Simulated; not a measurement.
# Timings for CH5GeNSSi: r²SCAN, CCSD(T) and more

CH5GeNSSi (SMILES N#[C][GeH]([SiH3])[SH]) has 10 atoms, and is taken here as neutral and with spin multiplicity 1. A run at the CCSD(T)/def2-SVP level (121 basis functions) finished in 9.3 s, on 2 threads of an Intel Xeon 6975P-C (Granite Rapids). Every run below took under ten seconds.

Neighbour distances include: Ge–S 2.22 Å, Ge–Si 2.38 Å, Ge–C 1.93 Å, C–N 1.16 Å. Single points, run with an electronic-structure code. Each run used 2 threads of an Intel Xeon 6975P-C (Granite Rapids).

| Method | Basis | Energy (hartree) | Correlation energy (hartree) | Wall time | Notes |
| --- | --- | --- | --- | --- | --- |
| MP2 | def2-TZVPP (264 functions) | −2858.03657 | −0.89216 | 6.3 s | 21 frozen orbitals |
| CCSD(T) | def2-SVP (121 functions) | −2857.33357 | −0.80722 | 9.3 s | 21 frozen orbitals |

No cost ratio is given, since the runs differ in settings.

Another geometry was used too. Neighbour distances include: Ge–S 2.24 Å, Ge–Si 2.37 Å, Ge–C 1.94 Å, C–N 1.15 Å. Single point, computed with an electronic-structure code. Settings: def2-SVP (121 functions); no search from other starts. r²SCAN-D4 took 1.4 s on 2 threads of an Intel Xeon 6975P-C (Granite Rapids). Result: energy −2859.89550 hartree, HOMO–LUMO gap 4.98 eV.

The CCSD(T)/def2-SVP run was launched with `dft run input.yaml --threads 2 --pin off --max-ram 5220MiB --events-out events.jsonl --progress --plain --runs-dir runs`.

Each time is the wall time of a single run on a shared host, where other jobs can slow it. The program was a development build of December 2026, and later builds may differ in speed. Unless noted, its times include a search for a lower state from other starts. The results hold for the settings shown, and need not be converged.
